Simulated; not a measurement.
The cost of calculations on C4H5BrO2

C4H5BrO2 (SMILES OC1C=C(Br)OC1) has 12 atoms, and is taken here as neutral and with spin multiplicity 1. A run at the r²SCAN-D4/def2-SVP level (141 basis functions) took 1.6 s, on 4 threads of an Arm Neoverse V2.

Neighbour distances include: C–Br 1.86 Å, C–O 1.35 to 1.42 Å, C–C 1.33 to 1.55 Å, O–H 0.96 Å. Single points, computed with an electronic-structure code. Each one ran with 4 threads of an Arm Neoverse V2.

Method     Basis                     Energy (hartree)  Wall time  Notes
r²SCAN-D4  def2-SVP (141 functions)  −2879.27841       1.6 s      no search from other starts
HF         STO-3G (53 functions)     −2844.85720       0.18 s

No cost ratio is given, since the runs differ in settings.

The r²SCAN-D4/def2-SVP run was launched with:
    dft run input.yaml --threads 4 --pin off --max-ram 7830MiB --events-out events.jsonl --progress --plain --runs-dir runs

Times are wall-clock times, each measured once on a shared host, where other jobs can slow it. The times of the program are those of a development build of December 2026. Unless noted, its times include a search for a lower state from other starts. Results belong to these settings; their convergence is not shown here.
